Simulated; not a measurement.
# In3AlSb4 at 3 levels of theory: results, times and hardware

The system is a crystal of composition In3AlSb4. A run at the HSE06 level (8 atoms, 4×4×4 k mesh) finished in 2.5 min, on one NVIDIA H100 GPU and 2 threads of an AMD EPYC 7R13 (Zen 3). Every run below took under five minutes.

Cell: 8 atoms, space group I-42m, edges of 7.904 Å, angles of 131.8°, 131.8° and 70.6°, 33.63 Å³ per atom. Single points with forces, stress and bands on a path, computed with an electronic-structure code. Settings: no spin polarisation.
- PBE (plane waves to 420 eV with PAW; 6×6×6 mesh): 40 s on 2 threads of an AMD EPYC 7R13 (Zen 3); gap 0.06 eV, pressure 1.4 GPa, largest force 0.045 eV/Å
- r²SCAN (plane waves to 500 eV with PAW; 6×6×6 mesh; also fields on a grid): 40 s on 2 threads of an AMD EPYC 7R13 (Zen 3); gap 0.51 eV, pressure 0.0 GPa, largest force 0.000 eV/Å
- HSE06 (plane waves to 420 eV with PAW; 4×4×4 mesh; also fields on a grid): 2.5 min on one NVIDIA H100 GPU and 2 threads of an AMD EPYC 7R13 (Zen 3); gap 0.73 eV, pressure −0.2 GPa, largest force 0.016 eV/Å

No ratio to PBE is drawn for r²SCAN or HSE06, since the runs differ in hardware or settings.

Starting cell: 8 atoms, space group I-42m, edges of 7.994 Å, angles of 131.8°, 131.8° and 70.5°, 34.77 Å³ per atom. Relaxation of cell and atoms, run with an electronic-structure code. Further output: fields on a grid. Settings: plane waves to 500 eV with PAW; a 6×6×6 k mesh; no spin polarisation. r²SCAN took 2.9 min on 2 threads of an AMD EPYC 7R13 (Zen 3). Result: relaxed volume 33.63 Å³/atom, gap 0.51 eV.

The r²SCAN (relaxation) run was launched with `dft run input.yaml --threads 2 --pin off --max-ram 20275MiB --backend cpu --events-out ev --progress --plain --runs-dir out`.

Each time is the wall time of a single run on a shared host, where other jobs can slow it. Other jobs may have used the GPU too. The program was a development build of December 2026, and later builds may differ in speed. Gaps are read on the k mesh, which can miss the band edges. Results belong to these settings; their convergence is not shown here.
